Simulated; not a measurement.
# How long does B2PLYP take for C10H20CrN2O4?

C10H20CrN2O4 has 37 atoms, and is taken here as neutral and with spin multiplicity 5, which need not be its ground state. A run at the B2PLYP/def2-TZVP level (661 basis functions) finished in 15 s, on one NVIDIA H100 GPU and 2 threads of an AMD EPYC 7R13 (Zen 3), building on an earlier run. Every run below took under a minute.

Neighbour distances include: Cr–O 1.95 Å, Cr–N 2.09 Å, C–O 1.29 Å, C–C 1.41 to 1.50 Å. Single points, run with an electronic-structure code. Settings: def2-TZVP (661 functions); unrestricted; no search from other starts; density fitting. Each run used one NVIDIA H100 GPU and 2 threads of an AMD EPYC 7R13 (Zen 3).
- PBE-D4 (started from an earlier run): 11 s; energy −1847.31843 hartree
- r²SCAN-D4 (started from an earlier run): 12 s; energy −1848.03957 hartree
- BHLYP-D4 (started from an earlier run): 16 s; energy −1847.98492 hartree
- LC-ωPBE (started from an earlier run): 14 s; energy −1847.73934 hartree
- PBE0-D4: 12 s; energy −1847.35265 hartree
- B2PLYP (21 frozen orbitals; started from an earlier run): 15 s; energy −1847.58426 hartree

No ratio to PBE-D4 is drawn for the higher levels, because of different settings or a start from an earlier run.

The B2PLYP run was launched with `dft run in.yaml --threads 2 --pin off --events-out ev --progress --plain --max-ram 22528MiB --backend cuda --devices 0, --max-vram 18GiB`.

Each time is the wall time of a single run on a host shared with other jobs, which makes it rough. Other jobs may have used the GPU too. The program was a development build of December 2026, and later builds may differ in speed. The results hold for the settings shown, and need not be converged.
